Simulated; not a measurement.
# CH8B2O at 3 levels of theory: results, times and hardware

CH8B2O has 12 atoms, and is taken here as neutral and with spin multiplicity 3, which need not be its ground state. A run at the PBE0-D4/def2-TZVP level (172 basis functions) took 5.0 s, on 4 threads of an Intel Xeon Platinum 8559C (Emerald Rapids). Every run below took under ten seconds.

Neighbour distances include: C–O 1.41 Å, B–O 1.36 Å, B–B 1.81 Å, C–H 1.10 Å. Single points, run with an electronic-structure code. Settings: def2-TZVP (172 functions); unrestricted; no search from other starts. Hardware for each run: 4 threads of an Intel Xeon Platinum 8559C (Emerald Rapids).

| Method | Energy (hartree) | Wall time | Notes |
| --- | --- | --- | --- |
| PBE-D4 | −167.45352 | 2.6 s | started from an earlier run |
| r²SCAN-D4 | −167.57514 | 3.5 s | started from an earlier run |
| PBE0-D4 | −167.46160 | 5.0 s |  |

No ratio to PBE-D4 is drawn for r²SCAN-D4 or PBE0-D4, because of different settings or a start from an earlier run.

The PBE0-D4 run was launched with `dft run in.yaml --threads 4 --pin off --events-out ev --progress --plain --max-ram 3916MiB`.

Each time is the wall time of a single run on a shared host, where other jobs can slow it. The program was a development build of December 2026, and later builds may differ in speed. Results belong to these settings; their convergence is not shown here.
